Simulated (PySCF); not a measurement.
C5H9F: results and run times by method

C5H9F (SMILES C=C(C)CCF) has 15 atoms, and is taken here as neutral and with spin multiplicity 1. A TDDFT calculation at the PBE0/def2-SVPD level (195 basis functions) needed 24 s in PySCF, on 1 thread of an Arm Neoverse V2. Every run below took under a minute.

Neighbour distances: C–F 1.37 Å, C–C 1.32 to 1.53 Å, C–H 1.08 to 1.10 Å. TDDFT calculation with polarisability, computed with PySCF 2.14.0 (with in-house routines). Settings: def2-SVPD (195 functions); density fitting. PBE0 (6 singlets and 2 triplets) took 24 s on 1 thread of an Arm Neoverse V2. Result: lowest singlet excitation 6.77 eV, HOMO–LUMO gap 7.46 eV.

Another geometry was used too. Neighbour distances: C–F 1.38 Å, C–C 1.34 to 1.52 Å, C–H 1.09 to 1.10 Å. TDDFT calculation with polarisability, run with PySCF 2.14.0 (with in-house routines). Settings: def2-SVPD (195 functions); density fitting; continuum solvent, dimethylsulfoxide. CAM-B3LYP (6 singlets) took 48 s on 1 thread of an Arm Neoverse N1. Result: lowest singlet excitation 6.82 eV, HOMO–LUMO gap 9.73 eV.

Times are wall-clock times, each measured once on a host shared with other jobs, which makes it rough. Results belong to these settings; their convergence is not shown here.
